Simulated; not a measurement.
# How long does r²SCAN take for Na3AlF6?

The system is a crystal of composition Na3AlF6. A relaxation of cell and atoms at the r²SCAN+rVV10 level (10 atoms, 6×6×6 k mesh) needed 71 s, on 4 threads of an Arm Neoverse N1. Every run below took under five minutes.

Starting cell: 10 atoms, space group I4/mmm, edges of 5.797 Å, angles of 116.5°, 116.5° and 96.3°, 14.42 Å³ per atom. Relaxation of cell and atoms, computed with an electronic-structure code. Settings: plane waves to 500 eV with PAW; a 6×6×6 k mesh; no spin polarisation. r²SCAN+rVV10 took 71 s on 4 threads of an Arm Neoverse N1. Result: relaxed volume 13.95 Å³/atom, gap 6.02 eV.

Starting cell: 10 atoms, space group I4/mmm, edges of 5.468 Å, angles of 119.3°, 119.3° and 91.2°, 11.67 Å³ per atom. Relaxation of cell and atoms, computed with an electronic-structure code. Settings: plane waves to 420 eV with PAW; a 6×6×6 k mesh; no spin polarisation. PBEsol took 62 s on 4 threads of an Arm Neoverse N1. Result: relaxed volume 14.42 Å³/atom, gap 5.29 eV.

The r²SCAN+rVV10 run was launched with `dft run input.yaml --threads 4 --pin off --max-ram 4608MiB --backend cpu --events-out ev --progress --plain --runs-dir out`.

Times are wall-clock times, each measured once on a host shared with other jobs, which makes it rough. The times of the program are those of a development build of December 2026. Gaps are read on the k mesh, which can miss the band edges. Results belong to these settings; their convergence is not shown here.
